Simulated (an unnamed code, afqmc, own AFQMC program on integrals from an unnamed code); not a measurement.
# What PBE and CCSD(T) cost for BHS2

BHS2 has 4 atoms, and is taken here as neutral and with spin multiplicity 1. A run at the CCSD(T)/def2-QZVPP level (227 basis functions) took 8.4 min in the unnamed code, on 1 thread of an Arm Neoverse V2.

Neighbour distances: B–S 1.61 to 1.76 Å, S–H 1.35 Å. Single points, computed with the unnamed code.

| Method | Basis | Energy (hartree) | Correlation energy (hartree) | HOMO–LUMO gap (eV) | Wall time | Hardware | Notes |
| --- | --- | --- | --- | --- | --- | --- | --- |
| PBE | cc-pVDZ (55 functions) | −821.50272 | – | 4.27 | 0.79 s | 1 thread, AMD EPYC 7B13 (Zen 3) |  |
| r²SCAN | cc-pVDZ (55 functions) | −821.81616 | – | – | 1.6 s | 1 thread, AMD EPYC 7B13 (Zen 3) |  |
| HF | cc-pVDZ (55 functions) | −820.38268 | – | – | 0.48 s | 1 thread, AMD EPYC 7B13 (Zen 3) | unrestricted |
| B3LYP | cc-pVDZ (55 functions) | −821.92063 | – | – | 1.0 s | 1 thread, AMD EPYC 7B13 (Zen 3) |  |
| PBE0 | cc-pVDZ (55 functions) | −821.57224 | – | 6.31 | 1.0 s | 1 thread, AMD EPYC 7B13 (Zen 3) |  |
| ωB97M-V | cc-pVDZ (55 functions) | −821.83271 | – | 10.46 | 3.8 s | 1 thread, AMD EPYC 7B13 (Zen 3) |  |
| B2PLYP | cc-pVDZ (55 functions) | −821.57963 | – | – | 1.5 s | 1 thread, AMD EPYC 7B13 (Zen 3) | 11 frozen orbitals |
| MP2 | STO-3G (24 functions) | −811.46308 | −0.12631 | – | 0.12 s | 1 thread, AMD EPYC 7B13 (Zen 3) | 11 frozen orbitals; density fitting |
| RPA@PBE | cc-pVDZ (55 functions) | −820.91491 | −0.55643 | – | 1.1 s | 1 thread, AMD EPYC 7B13 (Zen 3) | 11 frozen orbitals |
| CCSD(T) | cc-pVDZ (55 functions) | −820.76406 | −0.38138 | – | 0.88 s | 1 thread, AMD EPYC 7B13 (Zen 3) | 11 frozen orbitals |
| CCSD(T) | def2-QZVPP (227 functions) | −820.95538 | −0.52549 | – | 8.4 min | 1 thread, Arm Neoverse V2 | 11 frozen orbitals |
| BCCD(T) | cc-pVDZ (55 functions) | −820.76412 | −0.38143 | – | 1.1 s | 1 thread, AMD EPYC 7B13 (Zen 3) | 11 frozen orbitals |
| CCSDT | 6-31G (37 functions) | −820.44644 | −0.19276 | – | 40 s | 1 thread, AMD EPYC 7B13 (Zen 3) | 11 frozen orbitals; unrestricted; also forces |
| CCSDT(Q) | cc-pVDZ (55 functions) | −820.76618 | −0.38350 | – | 37 s | 1 thread, AMD EPYC 7B13 (Zen 3) | 11 frozen orbitals |
| CCSDTQ | STO-3G (24 functions) | −811.48436 | −0.14759 | – | 12 s | 1 thread, AMD EPYC 7B13 (Zen 3) | 11 frozen orbitals; density fitting; also forces |

On like hardware and at like settings, RPA@PBE/cc-pVDZ took about 0.69 times as long as r²SCAN/cc-pVDZ, BCCD(T)/cc-pVDZ about 0.68 times and CCSDT(Q)/cc-pVDZ about 24 times. A ratio under one can come from fewer iterations or a quieter host. No ratio to r²SCAN/cc-pVDZ is drawn for some of the others, because of different hardware or settings or a very short run. CCSDT(Q)/cc-pVDZ lies 2.12 millihartree below CCSD(T)/cc-pVDZ.

The geometry is the same as above. Single point, run with afqmc (an in-house AFQMC program). Settings: cc-pVDZ (55 functions); 16 correlated electrons; integrals made beforehand. AFQMC/HF (phaseless, with the HF trial state; statistical error 3.37 millihartree) result: energy −820.77201 hartree.

Another geometry was used too. Neighbour distances: B–S 1.62 to 1.80 Å, S–H 1.29 Å. The geometry need not be a minimum. Single points, run with the unnamed code. Each one ran with 1 thread of an AMD EPYC 7B13 (Zen 3).

| Method | Basis | Energy (hartree) | HOMO–LUMO gap (eV) | Wall time | Notes |
| --- | --- | --- | --- | --- | --- |
| PBE | cc-pVDZ (55 functions) | −821.49947 | 4.33 | 0.75 s |  |
| full CI | STO-3G (24 functions) | −811.47855 | – | 6.0 s | 11 frozen orbitals |

No ratio is drawn from the two times, since the runs differ in settings.

The CCSD(T)/def2-QZVPP run was launched with `dft run in.yaml --threads 1 --pin off --events-out ev --progress --plain --max-ram 1843MiB`.

Times are wall-clock times, each measured once on a host shared with other jobs, which makes it rough. The unnamed code was a development build of December 2026, and later builds may differ in speed. Unless noted, its times include a search for a lower state from other starts. The results hold for the settings shown, and need not be converged.
